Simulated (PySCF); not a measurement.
# How long does B3LYP take for Si3H7SeF?

Si3H7SeF (SMILES F[SiH2][SiH2][Se][SiH3]) has 12 atoms, and is taken here as neutral and with spin multiplicity 1. An NMR calculation at the B3LYP/pcSseg-1 level (165 basis functions) took 21 s in PySCF, on 1 thread of an Arm Neoverse V1.

Neighbour distances: Si–Se 2.29 to 2.30 Å, Si–Si 2.34 Å, Si–F 1.63 Å, Si–H 1.49 to 1.50 Å. NMR calculations, computed with PySCF 2.14.0 (with in-house routines). Settings: pcSseg-1 (165 functions); density fitting. Each run used 1 thread of an Arm Neoverse V1.

| Method | Mean H shielding (ppm) | HOMO–LUMO gap (eV) | Wall time |
| --- | --- | --- | --- |
| KT2 | 26.28 | 4.10 | 24 s |
| PBE | 26.24 | 4.15 | 25 s |
| B3LYP | 26.67 | 5.68 | 21 s |
| BHandHLYP | 26.88 | 7.97 | 20 s |
| PBE0 | 26.45 | 6.07 | 20 s |

With matching settings and hardware, PBE0 took about 0.79 times as long as PBE. A ratio under one can come from fewer iterations or a quieter host.

Times are wall-clock times, each measured once on a shared host, where other jobs can slow it. The results hold for the settings shown, and need not be converged.
